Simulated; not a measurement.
# How long does r²SCAN take for AlN2H2?

AlN2H2 has 5 atoms, and is taken here with a charge of +1 and with spin multiplicity 1. A run at the r²SCAN-D4/def2-SVP level (56 basis functions) finished in 2.1 s, on 1 thread of an Arm Neoverse N1. Every run below took under ten seconds.

Neighbour distances: Al–N 1.96 Å, N–N 1.11 Å. No bond of normal length joins AlN2, H and H, which come within 0.91 Å. Single points, run with an electronic-structure code. Hardware for each run: 1 thread of an Arm Neoverse N1.

| Method | Basis | Energy (hartree) | HOMO–LUMO gap (eV) | Wall time | Notes |
| --- | --- | --- | --- | --- | --- |
| r²SCAN-D4 | def2-SVP (56 functions) | −352.53133 | 2.43 | 2.1 s | no search from other starts |
| HF | STO-3G (21 functions) | −347.42869 | – | 0.16 s |  |

No ratio is drawn from the two times, since the runs differ in settings.

The r²SCAN-D4/def2-SVP run was launched with `dft run input.yaml --threads 1 --pin off --max-ram 2610MiB --events-out events.jsonl --progress --plain --runs-dir runs`.

Each time is the wall time of a single run on a host shared with other jobs, which makes it rough. The program was a development build of December 2026, and later builds may differ in speed. Unless noted, its times include a search for a lower state from other starts. Results belong to these settings; their convergence is not shown here.
